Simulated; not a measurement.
# How long does HSE06 take for Ti36NO72?

The system is a supercell of composition Ti36NO72 with a charge of −1 per cell. A run at the HSE06 level (109 atoms, 1×1×1 shifted k mesh) needed 46 s, on one NVIDIA GB200 GPU and 8 threads of an Arm Neoverse V2.

Cell: 109 atoms, edges of 11.311, 11.311 and 9.548 Å, angles of 90°, 11.21 Å³ per atom. Single points with forces, populations and analysis of states, run with an electronic-structure code. Settings: a 1×1×1 shifted k mesh; no spin polarisation; symmetry off. Hardware for each run: one NVIDIA GB200 GPU and 8 threads of an Arm Neoverse V2.

| Method | Basis | Gap (eV) | Largest force (eV/Å) | Wall time |
| --- | --- | --- | --- | --- |
| r²SCAN | PAW, 500 eV | 2.15 | 0.193 | 5.5 s |
| HSE06 | PAW, 420 eV | 3.20 | 0.486 | 46 s |

No cost ratio is given, since the runs differ in settings.

The HSE06 run was launched with `dft run in.yaml --threads 8 --pin off --max-ram 118750MiB --runs-dir r --events-out ev --progress --plain --backend cuda --devices 0, --max-vram 170GiB`.

Times are wall-clock times, each measured once on a shared host, where other jobs can slow it. Other jobs may have used the GPU too. The times of the program are those of a development build of December 2026. Gaps lie between the cell's highest filled and lowest empty level on the k mesh. The results hold for the settings shown, and need not be converged.
